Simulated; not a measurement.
# Timings for AgCl2: PBE, CCSD(T) and more

AgCl2 has 3 atoms, and is taken here with a charge of −1 and with spin multiplicity 5, which need not be its ground state. A run at the CCSD(T)/def2-TZVPPD level (158 basis functions) took 3.7 min, on 4 threads of an Arm Neoverse V1, building on an earlier run. Every run below took under five minutes.

Neighbour distances: Ag–Cl 2.44 Å. No bond of normal length joins AgCl and Cl, which come within 4.05 Å. Single points, run with an electronic-structure code. Settings: unrestricted; no search from other starts; core potential; started from an earlier run. Each one ran with 4 threads of an Arm Neoverse V1.

| Method | Basis | Energy (hartree) | Correlation energy (hartree) | Wall time | Notes |
| --- | --- | --- | --- | --- | --- |
| PBE-D4 | def2-TZVPD (132 functions) | −1066.90281 | – | 6.5 s |  |
| B97M-V | def2-TZVPD (132 functions) | −1067.00206 | – | 31 s |  |
| r²SCAN-D4 | def2-TZVPD (132 functions) | −1067.25043 | – | 34 s |  |
| HF | def2-TZVPD (132 functions) | −1065.00871 | – | 4.6 s |  |
| CAM-B3LYP-D4 | def2-TZVPD (132 functions) | −1067.24953 | – | 13 s |  |
| PBE0-D4 | def2-TZVPD (132 functions) | −1066.94638 | – | 11 s |  |
| r²SCAN0-D4 | def2-TZVPD (132 functions) | −1067.19869 | – | 24 s |  |
| MP2 | def2-TZVPD (132 functions) | −1065.80234 | −0.79362 | 4.5 s | 10 frozen orbitals |
| RPA@PBE | def2-TZVPD (132 functions) | −1066.20464 | −1.30259 | 19 s | 10 frozen orbitals |
| CCSD(T) | def2-TZVPPD (158 functions) | −1066.05890 | −1.04761 | 3.7 min | 10 frozen orbitals |

No ratio to PBE-D4/def2-TZVPD is drawn for the higher levels, because of different settings or a start from an earlier run. The highest filled level lies above zero in at least one run, where the extra charge is then held only by the finite basis.

The CCSD(T)/def2-TZVPPD run was launched with `dft run in.yaml --threads 4 --pin off --events-out ev --progress --plain --max-ram 3916MiB`.

Each time is the wall time of a single run on a shared host, where other jobs can slow it. The times of the program are those of a development build of December 2026. Results belong to these settings; their convergence is not shown here.
